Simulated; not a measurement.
The cost of calculations on HfH3

The system is a crystal of composition HfH3. A run at the r²SCAN level (8 atoms, 6×6×10 k mesh) needed 12 s, on 1 thread of an Intel Xeon Platinum 8375C (Ice Lake). Every run below took under five minutes.

Cell: 8 atoms, space group P6_3/m, edges of 5.163, 5.163 and 3.100 Å, angles of 90°, 90° and 120°, 8.95 Å³ per atom. Single points with forces and stress, run with an electronic-structure code. Settings: a 6×6×10 k mesh; no spin polarisation. Hardware for each run: 1 thread of an Intel Xeon Platinum 8375C (Ice Lake).

Method  Basis        Gap (eV)  Pressure (GPa)  Largest force (eV/Å)  Wall time  Notes
PBE     PAW, 420 eV  none      0.0             0.001                 84 s       also bands on a path, DOS, Bader charges, populations and fields on a grid
r²SCAN  PAW, 500 eV  none      −1.9            0.087                 12 s

No ratio is drawn from the two times, since the runs differ in settings.

The r²SCAN run was launched with:
    dft run input.yaml --threads 1 --pin off --max-ram 2560MiB --backend cpu --events-out ev --progress --plain --runs-dir out

Each time is the wall time of a single run on a shared host, where other jobs can slow it. The program was a development build of December 2026, and later builds may differ in speed. The results hold for the settings shown, and need not be converged.
